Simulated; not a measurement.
# ScSi11HO24: results and run times by method

The system is a supercell of composition ScSi11HO24 with a charge of +1 per cell. A run at the HSE06 level (37 atoms, 1×1×1 shifted k mesh) needed 2.5 min, on 8 threads of an Intel Xeon at 2.5 GHz (Skylake/Cascade Lake), building on an earlier run. Every run below took under five minutes.

Cell: 37 atoms, edges of 7.454, 7.454 and 10.042 Å, angles of 70.3°, 70.3° and 71.4°, 13.00 Å³ per atom. Single points with forces, run with an electronic-structure code. Settings: a 1×1×1 shifted k mesh; spin-polarised; total moment held. Each run used 8 threads of an Intel Xeon at 2.5 GHz (Skylake/Cascade Lake).
- LDA (plane waves to 420 eV with PAW (an earlier set)): 16 s; gap 0.15 eV, largest force 0.584 eV/Å, net moment 1.00 μB
- PBE (plane waves to 550 eV with PAW (an earlier set)): 17 s; gap 0.18 eV, largest force 0.009 eV/Å, net moment 1.00 μB
- r²SCAN (plane waves to 500 eV with PAW (an earlier set)): 28 s; gap 0.26 eV, largest force 0.406 eV/Å, net moment 1.00 μB
- HSE06 (plane waves to 420 eV with PAW (an earlier set); started from an earlier run; also populations, field gradients and analysis of states): 2.5 min; gap 0.90 eV, largest force 1.588 eV/Å, net moment 1.00 μB

No ratio to PBE is drawn for r²SCAN or HSE06, since the runs differ in settings. From LDA to HSE06 the gap goes from 0.15 to 0.90 eV. At one k point in this cell, the results of HSE06 may be off.

The HSE06 run was launched with `dft run input.yaml --threads 8 --pin off --max-ram 19783MiB --backend cpu --events-out ev --progress --plain --runs-dir out`.

Times are wall-clock times, each measured once on a host shared with other jobs, which makes it rough. The times of the program are those of a development build of December 2026. With spin, its times can include a search for a lower state. Gaps lie between the cell's highest filled and lowest empty level on the k mesh. The 1×1×1 mesh is coarse, and a denser one would cost more. The results hold for the settings shown, and need not be converged.
